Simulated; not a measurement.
# How long does CCSD(T) take for C5H5N3S?

C5H5N3S (SMILES CC(=S)c1ncncn1) has 14 atoms, and is taken here as neutral and with spin multiplicity 1. A run at the CCSD(T)/def2-SVP level (155 basis functions) took 53 s, on 4 threads of an Arm Neoverse V1. Every run below took under a minute.

Neighbour distances: C–S 1.63 Å, C–N 1.33 to 1.34 Å, C–C 1.50 Å, C–H 1.10 Å. Single points, computed with an electronic-structure code. Each one ran with 4 threads of an Arm Neoverse V1.

| Method | Basis | Energy (hartree) | Correlation energy (hartree) | Wall time | Notes |
| --- | --- | --- | --- | --- | --- |
| MP2 | def2-TZVPP (360 functions) | −754.78336 | −1.53881 | 20 s | 13 frozen orbitals |
| CCSD(T) | def2-SVP (155 functions) | −754.06033 | −1.35429 | 53 s | 13 frozen orbitals |

No cost ratio is given, since the runs differ in settings.

Another geometry was used too. Neighbour distances: C–S 1.63 Å, C–N 1.32 to 1.34 Å, C–C 1.46 to 1.48 Å, C–H 1.08 to 1.09 Å. Single point, computed with an electronic-structure code. Settings: def2-SVP (155 functions); no search from other starts. r²SCAN-D4 took 2.3 s on 4 threads of an Arm Neoverse V1. Result: energy −755.34707 hartree.

The CCSD(T)/def2-SVP run was launched with `dft run input.yaml --threads 4 --pin off --max-ram 7830MiB --events-out events.jsonl --progress --plain --runs-dir runs`.

Each time is the wall time of a single run on a host shared with other jobs, which makes it rough. The program was a development build of December 2026, and later builds may differ in speed. Unless noted, its times include a search for a lower state from other starts. Results belong to these settings; their convergence is not shown here.
